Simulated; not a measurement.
# SnH3SeS at 2 levels of theory: results, times and hardware

SnH3SeS (SMILES [SH2+][Sn]#[SeH]) has 6 atoms, and is taken here with a charge of +1 and with spin multiplicity 3, which need not be its ground state. A run at the PBE0/def2-TZVPD level (186 basis functions) needed 41 s, on 2 threads of an Arm Neoverse V1.

Neighbour distances: Sn–Se 2.53 Å, Sn–S 2.81 Å, Se–H 1.48 Å, S–H 1.36 Å. Single point, computed with an electronic-structure code. Settings: def2-TZVPD (186 functions); unrestricted; core potential. PBE0 took 41 s on 2 threads of an Arm Neoverse V1. Result: energy −3015.15045 hartree.

Another geometry was used too. Neighbour distances: Sn–Se 2.50 Å, Sn–S 2.79 Å, Se–H 1.45 Å, S–H 1.33 Å. Single point, computed with an electronic-structure code. Settings: def2-SVP (91 functions); unrestricted; no search from other starts; core potential. r²SCAN-D4 took 5.7 s on 2 threads of an Arm Neoverse V1. Result: energy −3015.17466 hartree.

The PBE0/def2-TZVPD run was launched with `dft run input.yaml --threads 2 --pin off --max-ram 4350MiB --events-out events.jsonl --progress --plain --runs-dir runs`.

Times are wall-clock times, each measured once on a host shared with other jobs, which makes it rough. The times of the program are those of a development build of December 2026. Unless noted, its times include a search for a lower state from other starts. Results belong to these settings; their convergence is not shown here.
